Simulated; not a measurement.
# Si2HO3F: results and run times by method

Si2HO3F (SMILES O=[Si](F)O[Si]O) has 7 atoms, and is taken here as neutral and with spin multiplicity 1. A run at the r²SCAN-D4/def2-SVP level (97 basis functions) took 3.6 s, on 1 thread of an Arm Neoverse V2. Every run below took under ten seconds.

Neighbour distances: Si–F 1.59 Å, Si–O 1.50 to 1.67 Å, O–H 0.96 Å. Single points, computed with an electronic-structure code. Hardware for each run: 1 thread of an Arm Neoverse V2.

| Method | Basis | Energy (hartree) | HOMO–LUMO gap (eV) | Wall time | Notes |
| --- | --- | --- | --- | --- | --- |
| r²SCAN-D4 | def2-SVP (97 functions) | −904.62090 | 4.38 | 3.6 s | no search from other starts |
| HF | STO-3G (39 functions) | −891.34417 | – | 0.28 s |  |

No ratio is drawn from the two times, since the runs differ in settings.

The r²SCAN-D4/def2-SVP run was launched with `dft run input.yaml --threads 1 --pin off --max-ram 2610MiB --events-out events.jsonl --progress --plain --runs-dir runs`.

Each time is the wall time of a single run on a host shared with other jobs, which makes it rough. The times of the program are those of a development build of December 2026. Unless noted, its times include a search for a lower state from other starts. Results belong to these settings; their convergence is not shown here.
